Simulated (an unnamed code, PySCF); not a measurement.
# Timings for C3H8OSi: PBE, PBE0 and more

C3H8OSi (SMILES CO[SiH]1CC1) has 13 atoms, and is taken here as neutral and with spin multiplicity 1.

Neighbour distances at the start include: Si–O 1.62 Å, Si–C 1.84 to 1.94 Å, C–O 1.43 Å, C–C 1.46 Å. Geometry optimisations, computed with the unnamed code.
- PBE (STO-3G, 37 functions): 40 s on 1 thread of an Arm Neoverse V1; energy −477.59733 hartree, dipole 1.34 D
- r²SCAN (def2-SVP, 114 functions): 39 s on 2 threads of an Arm Neoverse V2; energy −483.45397 hartree, dipole 1.15 D
- PBE0-D4 (STO-3G, 37 functions; no search from other starts): 24 s on 1 thread of an Arm Neoverse V2; energy −477.69295 hartree, dipole 1.35 D

No ratio to PBE/STO-3G is drawn for r²SCAN/def2-SVP or PBE0-D4/STO-3G, since the runs differ in hardware and settings.

Another geometry was used too. Neighbour distances include: Si–O 1.66 Å, Si–C 1.83 to 1.85 Å, C–O 1.40 Å, C–C 1.56 Å. NMR calculations, run with PySCF 2.14.0 (with in-house routines). Settings: pcSseg-2 (299 functions); density fitting. Hardware for each run: 1 thread of an Arm Neoverse V2.
- PBE: mean C shielding 161.9 ppm, mean H shielding 28.85 ppm, HOMO–LUMO gap 5.26 eV
- PBE0: mean C shielding 168.2 ppm, mean H shielding 29.02 ppm, HOMO–LUMO gap 7.18 eV

The PBE0-D4/STO-3G run was launched with `dft run input.yaml --threads 1 --pin off --max-ram 2048MiB --backend cpu --events-out ev --progress --plain --runs-dir out`.

Each time is the wall time of a single run on a shared host, where other jobs can slow it. The unnamed code was a development build of December 2026, and later builds may differ in speed. Unless noted, its times include a search for a lower state from other starts. Results belong to these settings; their convergence is not shown here.
